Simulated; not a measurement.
# C4H8CuN2O4 at 4 levels of theory: results, times and hardware

C4H8CuN2O4 has 19 atoms, and is taken here with a charge of −1 and with spin multiplicity 1. A run at the PBE0-D4/def2-TZVP level (403 basis functions) needed 3.0 s, on one NVIDIA H100 GPU and 2 threads of an AMD EPYC 7R13 (Zen 3).

Neighbour distances include: Cu–O 1.89 Å, Cu–N 2.07 Å, C–O 1.21 to 1.31 Å, C–N 1.47 Å. Single points, computed with an electronic-structure code. Settings: def2-TZVP (403 functions); no search from other starts; density fitting. Each one ran with one NVIDIA H100 GPU and 2 threads of an AMD EPYC 7R13 (Zen 3).

| Method | Energy (hartree) | HOMO–LUMO gap (eV) | Wall time | Notes |
| --- | --- | --- | --- | --- |
| PBE-D4 | −2207.65303 | – | 2.8 s | started from an earlier run |
| revPBE-D4 | −2208.29100 | – | 2.3 s | started from an earlier run |
| PBE0-D4 | −2207.64411 | 1.97 | 3.0 s |  |

No ratio to PBE-D4 is drawn for PBE0-D4, since the runs differ in settings. The highest filled level lies above zero in at least one run, where the extra charge is then held only by the finite basis.

The starting geometry is the same as above. Geometry optimisation, computed with an electronic-structure code. Settings: def2-SVP (211 functions); no search from other starts. r²SCAN-D4 took 85 s on one NVIDIA H100 GPU and 2 threads of an AMD EPYC 7R13 (Zen 3). Result: energy −2207.34040 hartree, HOMO–LUMO gap 2.48 eV.

The highest filled level lies above zero in at least one run, where the extra charge is then held only by the finite basis.

The PBE0-D4/def2-TZVP run was launched with `dft run in.yaml --threads 2 --pin off --events-out ev --progress --plain --max-ram 22528MiB --backend cuda --devices 0, --max-vram 18GiB`.

Times are wall-clock times, each measured once on a shared host, where other jobs can slow it. Other jobs may have used the GPU too. The times of the program are those of a development build of December 2026. The results hold for the settings shown, and need not be converged.
